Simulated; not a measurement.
# What HF and r²SCAN cost for C5H3BF4

C5H3BF4 (SMILES FC1=CBC(C(F)(F)F)=C1) has 13 atoms, and is taken here as neutral and with spin multiplicity 1. A run at the r²SCAN-D4/def2-SVP level (155 basis functions) took 4.2 s, on 2 threads of an Arm Neoverse V1. Every run below took under ten seconds.

Neighbour distances include: C–F 1.33 to 1.35 Å, C–C 1.34 to 1.49 Å, B–C 1.56 to 1.60 Å, C–H 1.08 Å. Single points, run with an electronic-structure code. Each run used 2 threads of an Arm Neoverse V1.
- r²SCAN-D4 (def2-SVP, 155 functions; no search from other starts): 4.2 s; energy −615.75079 hartree, HOMO–LUMO gap 2.10 eV
- HF (STO-3G, 53 functions): 0.42 s; energy −605.24717 hartree

No cost ratio is given, since the runs differ in settings.

The r²SCAN-D4/def2-SVP run was launched with `dft run input.yaml --threads 2 --pin off --max-ram 5220MiB --events-out events.jsonl --progress --plain --runs-dir runs`.

Each time is the wall time of a single run on a host shared with other jobs, which makes it rough. The times of the program are those of a development build of December 2026. Unless noted, its times include a search for a lower state from other starts. Results belong to these settings; their convergence is not shown here.
